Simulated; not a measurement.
# How long does CCSD(T) take for CH8B2SSi?

CH8B2SSi (SMILES BSBC[SiH3]) has 13 atoms, and is taken here as neutral and with spin multiplicity 1. A run at the CCSD(T)/def2-SVP level (118 basis functions) needed 19 s, on 2 threads of an Arm Neoverse N1.

Neighbour distances include: B–S 1.79 to 1.82 Å, Si–C 1.90 Å, B–C 1.54 Å, Si–H 1.49 Å. Single points, computed with an electronic-structure code. Each run used 2 threads of an Arm Neoverse N1.
- PBE0 (def2-SVPD, 175 functions; also forces): 11 s; energy −779.66876 hartree, HOMO–LUMO gap 6.53 eV, dipole 1.26 D
- MP2 (def2-TZVPP, 289 functions; 13 frozen orbitals): 14 s; energy −779.13158 hartree, correlation energy −0.68055 hartree
- CCSD(T) (def2-SVP, 118 functions; 13 frozen orbitals): 19 s; energy −778.75117 hartree, correlation energy −0.63646 hartree

No ratio to PBE0/def2-SVPD is drawn for MP2/def2-TZVPP or CCSD(T)/def2-SVP, since the runs differ in settings.

Another geometry was used too. Neighbour distances include: B–S 1.76 to 1.81 Å, Si–C 1.92 Å, B–C 1.54 Å, Si–H 1.46 to 1.47 Å. Single point, run with an electronic-structure code. Settings: def2-SVP (118 functions); no search from other starts. r²SCAN-D4 took 3.9 s on 2 threads of an Arm Neoverse N1. Result: energy −779.92797 hartree.

The CCSD(T)/def2-SVP run was launched with `dft run input.yaml --threads 2 --pin off --max-ram 4350MiB --events-out events.jsonl --progress --plain --runs-dir runs`.

Times are wall-clock times, each measured once on a shared host, where other jobs can slow it. The program was a development build of December 2026, and later builds may differ in speed. Unless noted, its times include a search for a lower state from other starts. Results belong to these settings; their convergence is not shown here.
